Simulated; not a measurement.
# How long does CCSD(T) take for C2H4AlB?

C2H4AlB has 8 atoms, and is taken here as neutral and with spin multiplicity 1. A run at the CCSD(T)/def2-TZVPP level (191 basis functions) finished in 37 s, on 2 threads of an Arm Neoverse V2.

Neighbour distances include: Al–C 1.91 Å, C–C 1.36 Å, B–C 1.44 to 1.50 Å, Al–H 1.58 Å. Single points, run with an electronic-structure code. Settings: def2-TZVPP (191 functions). Each run used 2 threads of an Arm Neoverse V2.
- PBE-D4: 1.7 s; energy −345.57714 hartree
- r²SCAN-D4: 3.7 s; energy −345.76946 hartree
- B3LYP-D4: 2.3 s; energy −345.90615 hartree
- PBE0-D4: 2.4 s; energy −345.61678 hartree, HOMO–LUMO gap 5.79 eV
- ωB97M-V: 7.5 s; energy −345.79881 hartree
- CCSD(T) (8 frozen orbitals): 37 s; energy −345.17754 hartree, correlation energy −0.53058 hartree

On like hardware and at like settings, r²SCAN-D4 took about 2.2 times as long as PBE-D4, ωB97M-V about 4.4 times and CCSD(T) about 21 times.

The CCSD(T) run was launched with `dft run in.yaml --threads 2 --pin off --events-out ev --progress --plain --max-ram 4352MiB`.

Each time is the wall time of a single run on a host shared with other jobs, which makes it rough. The program was a development build of December 2026, and later builds may differ in speed. Unless noted, its times include a search for a lower state from other starts. The results hold for the settings shown, and need not be converged.
